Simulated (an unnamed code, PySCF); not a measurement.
# What r²SCAN and CCSD(T) cost for C5H6N2Si

C5H6N2Si (SMILES N#Cc1ccn([SiH3])c1) has 14 atoms, and is taken here as neutral and with spin multiplicity 1. A run at the CCSD(T)/def2-SVP level (146 basis functions) needed 83 s in the unnamed code, on 2 threads of an Intel Xeon at 2.5 GHz (Skylake/Cascade Lake).

Neighbour distances include: Si–N 1.79 Å, C–N 1.16 to 1.39 Å, C–C 1.37 to 1.44 Å, Si–H 1.48 to 1.49 Å. Single points, computed with the unnamed code. Each run used 2 threads of an Intel Xeon at 2.5 GHz (Skylake/Cascade Lake).
- MP2 (def2-TZVPP, 343 functions; 12 frozen orbitals): 50 s; energy −592.07624 hartree, correlation energy −1.29146 hartree
- CCSD(T) (def2-SVP, 146 functions; 12 frozen orbitals): 83 s; energy −591.49593 hartree, correlation energy −1.15222 hartree

No ratio is drawn from the two times, since the runs differ in settings.

Another geometry was used too. Neighbour distances include: Si–N 1.78 Å, C–N 1.16 to 1.38 Å, C–C 1.37 to 1.43 Å, Si–H 1.49 Å. NMR calculation, run with PySCF 2.14.0 (with in-house routines). Settings: pcSseg-1 (173 functions); density fitting; ωB97X-D. Result: mean C shielding 60.5 ppm, mean H shielding 25.46 ppm, HOMO–LUMO gap 9.99 eV.

Another geometry was used too. Neighbour distances include: Si–N 1.76 Å, C–N 1.15 to 1.37 Å, C–C 1.36 to 1.43 Å, Si–H 1.46 Å. Single point, computed with the unnamed code. Settings: def2-SVP (146 functions); no search from other starts. r²SCAN-D4 took 6.6 s on 2 threads of an Intel Xeon at 2.5 GHz (Skylake/Cascade Lake). Result: energy −592.60923 hartree, HOMO–LUMO gap 4.87 eV.

The CCSD(T)/def2-SVP run was launched with `dft run input.yaml --threads 2 --pin off --max-ram 5220MiB --events-out events.jsonl --progress --plain --runs-dir runs`.

Each time is the wall time of a single run on a shared host, where other jobs can slow it. The times of the unnamed code are those of a development build of December 2026. Unless noted, its times include a search for a lower state from other starts. The results hold for the settings shown, and need not be converged.
